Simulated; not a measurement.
# Timings for C2H5In: r²SCAN and PBE0

C2H5In (SMILES C[CH2][In]) has 8 atoms, and is taken here as neutral and with spin multiplicity 3, which need not be its ground state. A run at the PBE0/def2-TZVPD level (175 basis functions) finished in 2.6 min, on 1 thread of an AMD EPYC (Zen 3). Every run below took under five minutes.

Neighbour distances: In–C 2.27 Å, C–C 1.53 Å, C–H 1.10 to 1.11 Å. Single point, run with an electronic-structure code. Settings: def2-TZVPD (175 functions); unrestricted; core potential. PBE0 took 2.6 min on 1 thread of an AMD EPYC (Zen 3). Result: energy −269.20323 hartree.

Another geometry was used too. Neighbour distances: In–C 2.34 Å, C–C 1.54 Å, C–H 1.09 to 1.10 Å. Single point, run with an electronic-structure code. Settings: def2-SVP (79 functions); unrestricted; no search from other starts; core potential. r²SCAN-D4 took 31 s on 1 thread of an AMD EPYC (Zen 3). Result: energy −269.22532 hartree.

The PBE0/def2-TZVPD run was launched with `dft run input.yaml --threads 1 --pin off --max-ram 2610MiB --events-out events.jsonl --progress --plain --runs-dir runs`.

Each time is the wall time of a single run on a shared host, where other jobs can slow it. The program was a development build of December 2026, and later builds may differ in speed. Unless noted, its times include a search for a lower state from other starts. Results belong to these settings; their convergence is not shown here.
